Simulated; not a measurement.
# The cost of calculations on C4H8N2Si2

C4H8N2Si2 (SMILES [SiH3]c1cc([SiH3])ncn1) has 16 atoms, and is taken here as neutral and with spin multiplicity 1. A run at the CCSD(T)/def2-SVP level (160 basis functions) needed 3.2 min, on 2 threads of an AMD EPYC (Zen 3). Every run below took under five minutes.

Neighbour distances include: Si–C 1.91 Å, C–N 1.34 to 1.35 Å, C–C 1.41 Å, Si–H 1.50 to 1.51 Å. Single points, computed with an electronic-structure code. Hardware for each run: 2 threads of an AMD EPYC (Zen 3).

| Method | Basis | Energy (hartree) | Correlation energy (hartree) | Wall time | Notes |
| --- | --- | --- | --- | --- | --- |
| MP2 | def2-TZVPP (382 functions) | −844.25214 | −1.26420 | 72 s | 16 frozen orbitals |
| CCSD(T) | def2-SVP (160 functions) | −843.63162 | −1.14252 | 3.2 min | 16 frozen orbitals |

No cost ratio is given, since the runs differ in settings.

Another geometry was used too. Neighbour distances include: Si–C 1.89 to 1.90 Å, C–N 1.32 to 1.33 Å, C–C 1.39 Å, Si–H 1.46 to 1.47 Å. Single point, run with an electronic-structure code. Settings: def2-SVP (160 functions); no search from other starts. r²SCAN-D4 took 11 s on 2 threads of an AMD EPYC (Zen 3). Result: energy −845.11592 hartree, HOMO–LUMO gap 3.29 eV.

The CCSD(T)/def2-SVP run was launched with `dft run input.yaml --threads 2 --pin off --max-ram 5220MiB --events-out events.jsonl --progress --plain --runs-dir runs`.

Each time is the wall time of a single run on a host shared with other jobs, which makes it rough. The times of the program are those of a development build of December 2026. Unless noted, its times include a search for a lower state from other starts. Results belong to these settings; their convergence is not shown here.
